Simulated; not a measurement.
# TiSiH3O4Cl3: results and run times by method

TiSiH3O4Cl3 has 12 atoms, and is taken here with a charge of +1 and with spin multiplicity 2. A run at the CCSD(T)/def2-TZVPP level (398 basis functions) needed 8.7 min, on one NVIDIA H100 GPU and 4 threads of an AMD EPYC 7R13 (Zen 3). Every run below took under ten minutes.

Neighbour distances include: Ti–Cl 2.18 to 2.19 Å, Ti–Si 3.32 Å, Ti–O 1.74 Å, Si–O 1.62 to 1.65 Å. Single points, computed with an electronic-structure code. Settings: unrestricted. Each run used one NVIDIA H100 GPU and 4 threads of an AMD EPYC 7R13 (Zen 3).

| Method | Basis | Energy (hartree) | Correlation energy (hartree) | Wall time | Notes |
| --- | --- | --- | --- | --- | --- |
| PBE-D4 | def2-TZVPP (398 functions) | −2821.36760 | – | 26 s |  |
| r²SCAN-D4 | def2-TZVPP (398 functions) | −2822.31234 | – | 38 s |  |
| B3LYP-D4 | def2-TZVPP (398 functions) | −2822.66402 | – | 40 s |  |
| PBE0-D4 | def2-TZVPP (398 functions) | −2821.46909 | – | 23 s |  |
| ωB97M-V | def2-TZVPP (398 functions) | −2822.31038 | – | 34 s |  |
| B2PLYP | def2-TZVPP (398 functions) | −2821.70256 | – | 27 s | 29 frozen orbitals |
| MP2 | def2-QZVPP (691 functions) | −2819.61157 | −2.21202 | 76 s | 29 frozen orbitals |
| CCSD(T) | def2-TZVPP (398 functions) | −2819.50536 | −2.18417 | 8.7 min | 29 frozen orbitals |

No ratio to PBE-D4/def2-TZVPP is drawn for the higher levels, because of different settings or searches for a lower state. The T1 diagnostic reaches 0.052, so coupled cluster is less dependable here than usual.

The CCSD(T)/def2-TZVPP run was launched with `dft run in.yaml --threads 4 --pin off --events-out ev --progress --plain --max-ram 66560MiB --backend cuda --devices 0, --max-vram 37GiB`.

Each time is the wall time of a single run on a shared host, where other jobs can slow it. Other jobs may have used the GPU too. The program was a development build of December 2026, and later builds may differ in speed. Unless noted, its times include a search for a lower state from other starts. The results hold for the settings shown, and need not be converged.
